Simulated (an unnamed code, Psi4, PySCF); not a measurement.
# CHBr: results and run times by method

CHBr (SMILES [CH]Br) has 3 atoms, and is taken here as neutral and with spin multiplicity 3, which need not be its ground state. A run at the CCSDT(Q)/cc-pVTZ level (87 basis functions) needed 12 s in the unnamed code, on one NVIDIA H100 GPU and 2 threads of an AMD EPYC 7R13 (Zen 3).

Neighbour distances: C–Br 1.79 Å, C–H 1.07 Å. Single points, run with the unnamed code. Settings: STO-3G (24 functions); unrestricted. Each one ran with 1 thread of an Arm Neoverse V1.

| Method | Energy (hartree) | Correlation energy (hartree) | Wall time | Notes |
| --- | --- | --- | --- | --- |
| BLYP | −2583.92935 | – | 1.4 s |  |
| PBE | −2583.58349 | – | 1.4 s |  |
| r²SCAN | −2584.15533 | – | 4.2 s |  |
| HF | −2582.53888 | – | 0.18 s |  |
| B3LYP | −2584.06443 | – | 1.6 s |  |
| PBE0 | −2583.81852 | – | 1.4 s |  |
| ωB97M-V | −2584.16547 | – | 17 s |  |
| B2PLYP | −2583.69295 | – | 1.8 s | 10 frozen orbitals |
| MP2 | −2582.56980 | −0.03092 | 0.18 s | 10 frozen orbitals |
| RPA@PBE | −2582.60998 | −0.08637 | 1.6 s | 10 frozen orbitals |
| CCSD(T) | −2582.58424 | −0.04535 | 0.32 s | 10 frozen orbitals |
| CCSDT | −2582.58451 | −0.04563 | 0.80 s | 10 frozen orbitals |
| CCSDT(Q) | −2582.58451 | −0.04563 | 1.3 s | 10 frozen orbitals |
| full CI | −2582.58448 | – | 0.48 s | 10 frozen orbitals |

No ratio to PBE is drawn for the higher levels, because of different settings or searches for a lower state. CCSDT(Q) lies 0.27 millihartree below CCSD(T).

The geometry is the same as above. Single points, computed with PySCF 2.14.0. Settings: STO-3G (24 functions); unrestricted. Hardware for each run: 1 thread of an Arm Neoverse V1.

| Method | Energy (hartree) | Correlation energy (hartree) | Dipole (D) | Notes |
| --- | --- | --- | --- | --- |
| PBE | −2583.58349 | – | 0.48 |  |
| r²SCAN | −2584.15527 | – | 0.52 |  |
| PBE0 | −2583.81852 | – | 0.54 |  |
| B2PLYP | −2583.69296 | – | – | 10 frozen orbitals |
| MP2 | −2582.56980 | −0.03092 | – | 10 frozen orbitals |
| CISD | −2582.58310 | −0.04422 | – | 10 frozen orbitals |
| CCSD(T) | −2582.58424 | −0.04535 | – | 10 frozen orbitals |
| CCSDT | −2582.58451 | −0.04563 | – | 10 frozen orbitals |

CCSDT lies 0.27 millihartree below CCSD(T).

Another geometry was used too. Neighbour distances: C–Br 1.85 Å, C–H 1.11 Å. Single points, run with the unnamed code. Settings: cc-pVTZ (87 functions).

| Method | Energy (hartree) | Correlation energy (hartree) | Wall time | Hardware | Notes |
| --- | --- | --- | --- | --- | --- |
| PBE | −2612.32759 | – | 1.4 s | 1 thread, AMD EPYC 7R13 (Zen 3) | unrestricted |
| BCCD(T) | −2611.11911 | −0.31962 | 4.7 s | 1 × NVIDIA H100 + 2 threads, AMD EPYC 7R13 (Zen 3) | 15 frozen orbitals; restricted open-shell |
| CCSDT(Q) | −2611.12090 | −0.31526 | 12 s | 1 × NVIDIA H100 + 2 threads, AMD EPYC 7R13 (Zen 3) | 15 frozen orbitals; unrestricted |

No ratio to PBE is drawn for BCCD(T) or CCSDT(Q), since the runs differ in hardware or settings.

Neighbour distances: C–Br 1.79 Å, C–H 1.07 Å. Single points, computed with Psi4 1.11. Settings: unrestricted.

| Method | Basis | Energy (hartree) | Correlation energy (hartree) | Dipole (D) | Hardware | Notes |
| --- | --- | --- | --- | --- | --- | --- |
| M06-2X | cc-pVTZ (87 functions) | −2612.79575 | – | 0.72 | 1 thread, Intel Xeon Platinum 8375C (Ice Lake) |  |
| B2GP-PLYP | cc-pVDZ-DK (46 functions) | −2643.95523 | – | – | 1 thread, Intel Xeon 6975P-C (Granite Rapids) | 10 frozen orbitals; DKH2; density fitting for correlation |
| MP2 | def2-TZVPP (93 functions) | −2611.15955 | −0.38432 | – | 1 thread, AMD EPYC 9R45 (Zen 5) | 10 frozen orbitals |

No ratio to M06-2X/cc-pVTZ is drawn for B2GP-PLYP/cc-pVDZ-DK or MP2/def2-TZVPP, since the runs differ in hardware and settings.

The CCSDT(Q)/cc-pVTZ run was launched with `dft run in.yaml --threads 2 --pin off --events-out ev --progress --plain --max-ram 24576MiB --backend cuda --devices 0, --max-vram 18GiB`.

Each time is the wall time of a single run on a host shared with other jobs, which makes it rough. Other jobs may have used the GPU too. The times of the unnamed code are those of a development build of December 2026. Unless noted, its times include a search for a lower state from other starts. Results belong to these settings; their convergence is not shown here.
